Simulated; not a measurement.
# How long does HSE06 take for CdInAlS4?

The system is a crystal of composition CdInAlS4. A run at the HSE06 level (7 atoms, 4×4×4 k mesh) needed 4.9 min, on 4 threads of an Arm Neoverse N1. Every run below took under ten minutes.

Cell: 7 atoms, space group R3m, edges of 12.725 Å, angles of 17.4°, 22.89 Å³ per atom. Single points with forces, stress and bands on a path, computed with an electronic-structure code. Settings: no spin polarisation. Each run used 4 threads of an Arm Neoverse N1.
- PBE (plane waves to 420 eV with PAW; 8×8×8 mesh): 27 s; gap 0.87 eV, pressure 2.5 GPa, largest force 0.186 eV/Å
- r²SCAN (plane waves to 500 eV with PAW; 8×8×8 mesh; also fields on a grid): 60 s; gap 1.37 eV, pressure 0.8 GPa, largest force 0.043 eV/Å
- HSE06 (plane waves to 420 eV with PAW; 4×4×4 mesh): 4.9 min; gap 1.86 eV, pressure 0.8 GPa, largest force 0.138 eV/Å
- PBE0 (plane waves to 420 eV with PAW; 4×4×4 mesh; also fields on a grid): 5.3 min; gap 2.55 eV, pressure 0.7 GPa, largest force 0.155 eV/Å

No ratio to PBE is drawn for r²SCAN, HSE06 or PBE0, since the runs differ in settings.

Starting cell: 7 atoms, space group R3m, edges of 12.646 Å, angles of 17.5°, 22.77 Å³ per atom. Relaxation of cell and atoms, run with an electronic-structure code. Settings: plane waves to 500 eV with PAW; an 8×8×8 k mesh; no spin polarisation. r²SCAN+rVV10 took 3.7 min on 4 threads of an Arm Neoverse N1. Result: relaxed volume 22.89 Å³/atom, gap 1.34 eV.

The HSE06 run was launched with `dft run input.yaml --threads 4 --pin off --max-ram 5529MiB --backend cpu --events-out ev --progress --plain --runs-dir out`.

Times are wall-clock times, each measured once on a host shared with other jobs, which makes it rough. The times of the program are those of a development build of December 2026. Gaps are read on the k mesh, which can miss the band edges. Results belong to these settings; their convergence is not shown here.
